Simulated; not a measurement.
# Timings for Zn3H12S3: PBE, PBE0 and more

Zn3H12S3 has 18 atoms, and is taken here with a charge of +1 and with spin multiplicity 2. A run at the PBE0-D4/def2-SVP level (207 basis functions) took 26 s, on 4 threads of an Arm Neoverse V2. Every run below took under a minute.

Neighbour distances: Zn–H 1.56 to 1.57 Å, S–H 1.36 Å. No bond of normal length joins its 6 pieces, which come within 2.87 Å. Single points, computed with an electronic-structure code. Settings: def2-SVP (207 functions); unrestricted; no search from other starts. Each run used 4 threads of an Arm Neoverse V2.
- PBE-D4 (started from an earlier run): 7.5 s; energy −6537.06804 hartree
- PBE0-D4: 26 s; energy −6537.24292 hartree
- r²SCAN0-D4 (started from an earlier run): 26 s; energy −6538.17261 hartree

No ratio to PBE-D4 is drawn for PBE0-D4 or r²SCAN0-D4, because of different settings or a start from an earlier run.

The PBE0-D4 run was launched with `dft run in.yaml --threads 4 --pin off --events-out ev --progress --plain --max-ram 4787MiB`.

Each time is the wall time of a single run on a shared host, where other jobs can slow it. The program was a development build of December 2026, and later builds may differ in speed. Results belong to these settings; their convergence is not shown here.
